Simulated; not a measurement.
# C3H8ClGa: results and run times by method

C3H8ClGa (SMILES C[CH2][Ga]([CH3])[Cl]) has 13 atoms, and is taken here as neutral and with spin multiplicity 1. A run at the CCSD(T)/def2-TZVPP level (295 basis functions) took 19 s, on one NVIDIA H100 GPU and 2 threads of an AMD EPYC 7R13 (Zen 3). Every run below took under a minute.

Neighbour distances: Ga–Cl 2.17 Å, Ga–C 1.96 to 1.97 Å, C–C 1.52 Å, C–H 1.09 to 1.10 Å. Single points, computed with an electronic-structure code. Each one ran with one NVIDIA H100 GPU and 2 threads of an AMD EPYC 7R13 (Zen 3).

| Method | Basis | Energy (hartree) | Correlation energy (hartree) | HOMO–LUMO gap (eV) | Dipole (D) | Wall time | Notes |
| --- | --- | --- | --- | --- | --- | --- | --- |
| BLYP-D4 | def2-TZVPP (295 functions) | −2504.32508 | – | 4.55 | – | 13 s |  |
| revPBE-D4 | def2-TZVPP (295 functions) | −2504.07955 | – | 4.71 | – | 10 s |  |
| B97M-V | def2-TZVPP (295 functions) | −2503.83039 | – | 5.05 | – | 15 s |  |
| r²SCAN-D4 | def2-TZVPP (295 functions) | −2504.20188 | – | 5.15 | 2.87 | 15 s | also forces |
| BHLYP-D4 | def2-TZVPP (295 functions) | −2504.22502 | – | 8.52 | – | 13 s |  |
| HSE06-D4 | def2-TZVPP (295 functions) | −2503.75421 | – | 5.90 | – | 12 s |  |
| PBE0-D4 | def2-TZVPP (295 functions) | −2503.77077 | – | 6.66 | – | 15 s |  |
| B2PLYP | def2-TZVPP (295 functions) | −2503.70382 | – | – | – | 11 s | 17 frozen orbitals |
| MP2 | def2-QZVPP (570 functions) | −2502.44641 | −1.25079 | – | – | 40 s | 17 frozen orbitals |
| RPA@PBE | def2-TZVPP (295 functions) | −2502.63297 | −1.56328 | – | – | 13 s | 17 frozen orbitals |
| CCSD(T) | def2-TZVPP (295 functions) | −2502.17614 | −1.03881 | – | – | 19 s | 17 frozen orbitals |

No ratio to BLYP-D4/def2-TZVPP is drawn for the higher levels, because of different settings or a GPU on a shared host.

The CCSD(T)/def2-TZVPP run was launched with `dft run in.yaml --threads 2 --pin off --events-out ev --progress --plain --max-ram 32768MiB --backend cuda --devices 0, --max-vram 18GiB`.

Times are wall-clock times, each measured once on a host shared with other jobs, which makes it rough. Other jobs may have used the GPU too. The program was a development build of December 2026, and later builds may differ in speed. Unless noted, its times include a search for a lower state from other starts. Results belong to these settings; their convergence is not shown here.
